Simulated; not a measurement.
# YNiO3 at 2 levels of theory: results, times and hardware

The system is a crystal of composition YNiO3. A run at the r²SCAN level (5 atoms, 10×10×10 k mesh) took 14 s, on 1 thread of an Arm Neoverse V1. Every run below took under a minute.

Cell: 5 atoms, space group Pm-3m, edges of 3.757 Å, angles of 90°, 10.61 Å³ per atom. Single points with forces and stress, computed with an electronic-structure code. Settings: a 10×10×10 k mesh; no spin polarisation. Each one ran with 1 thread of an Arm Neoverse V1.
- PBE (plane waves to 420 eV with PAW; also populations): 6.4 s; no gap, pressure −2.2 GPa
- r²SCAN (plane waves to 500 eV with PAW): 14 s; no gap, pressure −8.1 GPa

No cost ratio is given, since the runs differ in settings.

The r²SCAN run was launched with `dft run input.yaml --threads 1 --pin off --max-ram 2560MiB --backend cpu --events-out ev --progress --plain --runs-dir out`.

Times are wall-clock times, each measured once on a host shared with other jobs, which makes it rough. The times of the program are those of a development build of December 2026. The results hold for the settings shown, and need not be converged.
